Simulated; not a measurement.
# The cost of calculations on NbSe4

NbSe4 has 5 atoms, and is taken here with a charge of −3 and with spin multiplicity 1. A run at the RPA@PBE/def2-TZVPD level (268 basis functions) needed 7.0 s, on 4 threads of an Intel Xeon 6975P-C (Granite Rapids), building on an earlier run. Every run below took under a minute.

Neighbour distances: Nb–Se 2.46 Å. Single points, run with an electronic-structure code. Settings: def2-TZVPD (268 functions); no search from other starts; core potential; started from an earlier run. Each run used 4 threads of an Intel Xeon 6975P-C (Granite Rapids).

| Method | Energy (hartree) | Correlation energy (hartree) | HOMO–LUMO gap (eV) | Wall time | Notes |
| --- | --- | --- | --- | --- | --- |
| PBE-D4 | −9661.92201 | – | 0.96 | 2.9 s |  |
| r²SCAN-D4 | −9663.31660 | – | 1.47 | 5.5 s |  |
| HF | −9655.77247 | – | 5.00 | 6.5 s |  |
| CAM-B3LYP-D4 | −9663.75297 | – | 3.53 | 8.0 s |  |
| PBE0-D4 | −9662.17115 | – | 2.11 | 10 s | also forces |
| r²SCANh-D4 | −9663.27893 | – | 1.87 | 9.0 s |  |
| MP2 | −9657.33068 | −1.55806 | – | 8.0 s | 36 frozen orbitals |
| RPA@PBE | −9657.85547 | −2.18730 | – | 7.0 s | 36 frozen orbitals |

No ratio to PBE-D4 is drawn for the higher levels, because of different settings or a start from an earlier run. The highest filled level lies above zero in at least one run, where the extra charge is then held only by the finite basis.

The RPA@PBE run was launched with `dft run in.yaml --threads 4 --pin off --events-out ev --progress --plain --max-ram 8704MiB`.

Times are wall-clock times, each measured once on a shared host, where other jobs can slow it. The times of the program are those of a development build of December 2026. Results belong to these settings; their convergence is not shown here.
